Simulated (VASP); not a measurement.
# What LDA and r²SCAN cost for CoO2Cl2

The system is a crystal of composition CoO2Cl2. A run at the r²SCAN level (5 atoms, 4×4×6 k mesh) took 36 min in VASP, with 1 MPI rank on an AMD EPYC (Zen 5).

Cell: 5 atoms, space group C2/m, edges of 4.376, 4.376 and 3.311 Å, angles of 85.3°, 85.3° and 87.4°, 12.59 Å³ per atom. Single point with forces, stress, populations and fields on a grid, computed with VASP 6.6.1. Settings: plane waves to 520 eV with PAW (Cl, Co, O); a 5×5×8 k mesh; spin-polarised. LDA+U (U = 1 eV on Co) took 4.0 min with 1 MPI rank on an AMD EPYC (Zen 5). Result: no gap, pressure −0.5 GPa, largest force 0.030 eV/Å, net moment 1.39 μB.

Another cell: 5 atoms, edges of 5.314, 5.314 and 3.483 Å, angles of 94.7°, 94.7° and 95.3°, 19.45 Å³ per atom. Single point with forces, stress, populations and fields on a grid, computed with VASP 6.6.1. Settings: plane waves to 660 eV with PAW (Cl, Co, O); a 4×4×6 k mesh; spin-polarised. r²SCAN took 36 min with 1 MPI rank on an AMD EPYC (Zen 5). Result: no gap, pressure −1.2 GPa, largest force 0.725 eV/Å, net moment 1.00 μB.

The forces show that the atoms are well away from equilibrium. The time of r²SCAN includes a first step with PBE, which took 8.7 min.

Each step of the r²SCAN run was launched with `mpirun -np 1 vasp_std > vasp.out`.

Each time is the wall time of a single run on a host shared with other jobs, which makes it rough. Results belong to these settings; their convergence is not shown here.
